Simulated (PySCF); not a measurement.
# The cost of calculations on C6H6B2F2

C6H6B2F2 (SMILES Bc1ccccc1B(F)F) has 16 atoms, and is taken here as neutral and with spin multiplicity 1. A TDDFT calculation at the PBE0/def2-SVPD level (254 basis functions) took 44 s in PySCF, on 1 thread of an Arm Neoverse V2.

Neighbour distances include: B–F 1.32 to 1.34 Å, C–C 1.38 to 1.41 Å, B–C 1.53 to 1.57 Å, C–H 1.08 Å. TDDFT calculations with polarisability, run with PySCF 2.14.0 (with in-house routines). Settings: def2-SVPD (254 functions); density fitting.

| Method | Lowest singlet excitation (eV) | HOMO–LUMO gap (eV) | Wall time | Hardware | Notes |
| --- | --- | --- | --- | --- | --- |
| KT2 | 4.40 | 3.95 | 99 s | 1 thread, Intel Xeon at 2.7 GHz | 6 singlets and 5 triplets |
| PBE0 | 4.79 | 5.77 | 44 s | 1 thread, Arm Neoverse V2 | 6 singlets and 2 triplets |

No cost ratio is given, since the runs differ in hardware and settings.

Times are wall-clock times, each measured once on a host shared with other jobs, which makes it rough. Results belong to these settings; their convergence is not shown here.
